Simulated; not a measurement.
# What PBEsol and HSE06 cost for Zn32HO32

The system is a supercell of composition Zn32HO32 with a charge of −1 per cell. A run at the HSE06 level (65 atoms, 1×1×1 shifted k mesh) took 16 s, on one NVIDIA GB200 GPU and 8 threads of an Arm Neoverse V2. Every run below took under a minute.

Cell: 65 atoms, edges of 9.097 Å, angles of 90°, 11.58 Å³ per atom. Single point with forces, populations and analysis of states, run with an electronic-structure code. Settings: plane waves to 420 eV with PAW; a 1×1×1 shifted k mesh; no spin polarisation; symmetry off. HSE06 took 16 s on one NVIDIA GB200 GPU and 8 threads of an Arm Neoverse V2. Result: gap 2.21 eV, largest force 0.260 eV/Å.

Starting cell: 65 atoms, edges of 9.097 Å, angles of 90°, 11.58 Å³ per atom. Its atoms' positions may differ from those above. Relaxation of the atoms, computed with an electronic-structure code. Further output: populations. Settings: plane waves to 420 eV with PAW; a 1×1×1 shifted k mesh; no spin polarisation; symmetry off. PBEsol took 8.8 s on one NVIDIA GB200 GPU and 8 threads of an Arm Neoverse V2. Result: gap 1.10 eV.

The HSE06 run was launched with `dft run in.yaml --threads 8 --pin off --max-ram 118750MiB --runs-dir r --events-out ev --progress --plain --backend cuda --devices 0, --max-vram 170GiB`.

Each time is the wall time of a single run on a shared host, where other jobs can slow it. Other jobs may have used the GPU too. The times of the program are those of a development build of December 2026. Gaps lie between the cell's highest filled and lowest empty level on the k mesh. Results belong to these settings; their convergence is not shown here.
